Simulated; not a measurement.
# C8H20O3Si: results and run times by method

C8H20O3Si has 32 atoms, and is taken here with a charge of +1 and with spin multiplicity 2. A run at the PBE0-D4/def2-SVP level (272 basis functions) finished in 28 s, on 4 threads of an Arm Neoverse V2. Every run below took under a minute.

Neighbour distances include: Si–O 1.67 to 1.68 Å, Si–C 1.88 Å, C–C 1.53 to 1.54 Å, O–H 0.97 Å. Single points, computed with an electronic-structure code. Settings: def2-SVP (272 functions); unrestricted; no search from other starts. Each one ran with 4 threads of an Arm Neoverse V2.

| Method | Energy (hartree) | Wall time | Notes |
| --- | --- | --- | --- |
| PBE-D4 | −830.58842 | 12 s | started from an earlier run |
| revPBE-D4 | −831.24318 | 15 s | started from an earlier run |
| PBE0-D4 | −830.65392 | 28 s |  |

No ratio to PBE-D4 is drawn for PBE0-D4, since the runs differ in settings.

The PBE0-D4 run was launched with `dft run in.yaml --threads 4 --pin off --events-out ev --progress --plain --max-ram 6963MiB`.

Each time is the wall time of a single run on a shared host, where other jobs can slow it. The times of the program are those of a development build of December 2026. The results hold for the settings shown, and need not be converged.
